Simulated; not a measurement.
# The cost of calculations on Si2PH5F

Si2PH5F (SMILES F[Si]([SiH3])P) has 9 atoms, and is taken here as neutral and with spin multiplicity 2. A run at the r²SCAN-D4/def2-SVP level (93 basis functions) took 2.4 s, on 2 threads of an Intel Xeon 6975P-C (Granite Rapids).

Neighbour distances include: Si–P 2.26 Å, Si–Si 2.33 Å, Si–F 1.64 Å, P–H 1.39 Å. Single points, run with an electronic-structure code. Settings: unrestricted. Each run used 2 threads of an Intel Xeon 6975P-C (Granite Rapids).
- r²SCAN-D4 (def2-SVP, 93 functions; no search from other starts): 2.4 s; energy −1022.69848 hartree
- HF (STO-3G, 37 functions): 0.20 s; energy −1009.05252 hartree

No cost ratio is given, since the runs differ in settings.

The r²SCAN-D4/def2-SVP run was launched with `dft run input.yaml --threads 2 --pin off --max-ram 4350MiB --events-out events.jsonl --progress --plain --runs-dir runs`.

Times are wall-clock times, each measured once on a host shared with other jobs, which makes it rough. The program was a development build of December 2026, and later builds may differ in speed. Unless noted, its times include a search for a lower state from other starts. The results hold for the settings shown, and need not be converged.
